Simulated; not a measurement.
C3H8OSSi at 3 levels of theory: results, times and hardware

C3H8OSSi (SMILES [SiH3]C1CC(S)O1) has 14 atoms, and is taken here as neutral and with spin multiplicity 1. A run at the CCSD(T)/def2-SVP level (132 basis functions) took 8.7 s, on 2 threads of an Intel Xeon 6975P-C (Granite Rapids). Every run below took under ten seconds.

Neighbour distances include: C–S 1.82 Å, Si–C 1.90 Å, C–O 1.43 to 1.46 Å, C–C 1.54 to 1.55 Å. Single points, computed with an electronic-structure code. Hardware for each run: 2 threads of an Intel Xeon 6975P-C (Granite Rapids).

Method   Basis                       Energy (hartree)  Correlation energy (hartree)  Wall time  Notes
MP2      def2-TZVPP (320 functions)  −880.67058        −1.04184                      8.1 s      14 frozen orbitals
CCSD(T)  def2-SVP (132 functions)    −880.09378        −0.92810                      8.7 s      14 frozen orbitals

No cost ratio is given, since the runs differ in settings.

Another geometry was used too. Neighbour distances include: C–S 1.85 Å, Si–C 1.91 Å, C–O 1.40 to 1.45 Å, C–C 1.52 to 1.54 Å. Single point, run with an electronic-structure code. Settings: def2-SVP (132 functions); no search from other starts. r²SCAN-D4 took 1.8 s on 2 threads of an Intel Xeon 6975P-C (Granite Rapids). Result: energy −881.46063 hartree, HOMO–LUMO gap 5.95 eV.

The CCSD(T)/def2-SVP run was launched with:
    dft run input.yaml --threads 2 --pin off --max-ram 5220MiB --events-out events.jsonl --progress --plain --runs-dir runs

Each time is the wall time of a single run on a host shared with other jobs, which makes it rough. The times of the program are those of a development build of December 2026. Unless noted, its times include a search for a lower state from other starts. The results hold for the settings shown, and need not be converged.
